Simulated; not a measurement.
# Timings for C6H5NS: r²SCAN, CCSD(T) and more

C6H5NS (SMILES N#CC1=CC=C(S)C1) has 13 atoms, and is taken here as neutral and with spin multiplicity 1. A run at the CCSD(T)/def2-SVP level (141 basis functions) took 70 s, on 2 threads of an Arm Neoverse V1. Every run below took under five minutes.

Neighbour distances include: C–S 1.75 Å, C–N 1.16 Å, C–C 1.36 to 1.51 Å, S–H 1.35 Å. Single points, run with an electronic-structure code. Hardware for each run: 2 threads of an Arm Neoverse V1.

| Method | Basis | Energy (hartree) | Correlation energy (hartree) | Wall time | Notes |
| --- | --- | --- | --- | --- | --- |
| MP2 | def2-TZVPP (329 functions) | −683.47241 | −1.30215 | 28 s | 12 frozen orbitals |
| CCSD(T) | def2-SVP (141 functions) | −682.87440 | −1.15990 | 70 s | 12 frozen orbitals |

No ratio is drawn from the two times, since the runs differ in settings.

Another geometry was used too. Neighbour distances include: C–S 1.74 Å, C–N 1.15 Å, C–C 1.35 to 1.50 Å, S–H 1.33 Å. Single point, run with an electronic-structure code. Settings: def2-SVP (141 functions); no search from other starts. r²SCAN-D4 took 4.5 s on 2 threads of an Arm Neoverse V1. Result: energy −684.01650 hartree, HOMO–LUMO gap 2.99 eV.

The CCSD(T)/def2-SVP run was launched with `dft run input.yaml --threads 2 --pin off --max-ram 5220MiB --events-out events.jsonl --progress --plain --runs-dir runs`.

Times are wall-clock times, each measured once on a shared host, where other jobs can slow it. The program was a development build of December 2026, and later builds may differ in speed. Unless noted, its times include a search for a lower state from other starts. The results hold for the settings shown, and need not be converged.
